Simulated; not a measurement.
The cost of calculations on AlAsH6O3

AlAsH6O3 (SMILES [OH][Al-]([OH])([OH])[AsH3+]) has 11 atoms, and is taken here as neutral and with spin multiplicity 1. A run at the CCSD(T)/def2-TZVPP level (267 basis functions) needed 7.0 min, on 8 threads of an AMD EPYC. Every run below took under ten minutes.

Neighbour distances: Al–As 2.66 Å, Al–O 1.71 Å, As–H 1.51 Å, O–H 0.96 Å. Single points, computed with an electronic-structure code. Each run used 8 threads of an AMD EPYC.

Method      Basis                       Energy (hartree)  Correlation energy (hartree)  HOMO–LUMO gap (eV)  Dipole (D)  Wall time  Notes
LDA         def2-TZVPP (267 functions)  −2701.88650       –                             5.70                –           6.0 s
BLYP-D4     def2-TZVPP (267 functions)  −2707.90117       –                             5.63                –           7.0 s
B97M-V      def2-TZVPP (267 functions)  −2707.33427       –                             6.26                –           17 s
r²SCAN-D4   def2-TZVPP (267 functions)  −2707.73424       –                             6.30                2.67        10 s       also forces
HSE06-D4    def2-TZVPP (267 functions)  −2707.23488       –                             7.26                –           16 s
PBE0-D4     def2-TZVPP (267 functions)  −2707.25017       –                             8.02                –           8.1 s
r²SCANh-D4  def2-TZVPP (267 functions)  −2707.71241       –                             7.17                –           9.0 s
B2PLYP      def2-TZVPP (267 functions)  −2707.24527       –                             –                   –           19 s       17 frozen orbitals
MP2         def2-QZVPP (510 functions)  −2706.00550       −1.44680                      –                   –           49 s       17 frozen orbitals
RPA@PBE     def2-TZVPP (267 functions)  −2706.12330       −1.70276                      –                   –           17 s       17 frozen orbitals
CCSD(T)     def2-TZVPP (267 functions)  −2705.65165       −1.15749                      –                   –           7.0 min    17 frozen orbitals

At the same numerical settings on the same kind of machine, PBE0-D4/def2-TZVPP took about 0.47 times as long as B97M-V/def2-TZVPP, and CCSD(T)/def2-TZVPP about 25 times. A ratio under one can come from fewer iterations or a quieter host. No ratio to B97M-V/def2-TZVPP is drawn for some of the others, because of different settings or possibly different loads on the hosts.

The CCSD(T)/def2-TZVPP run was launched with:
    dft run in.yaml --threads 8 --pin off --events-out ev --progress --plain --max-ram 20889MiB

Times are wall-clock times, each measured once on a shared host, where other jobs can slow it. The times of the program are those of a development build of December 2026. Unless noted, its times include a search for a lower state from other starts. The results hold for the settings shown, and need not be converged.
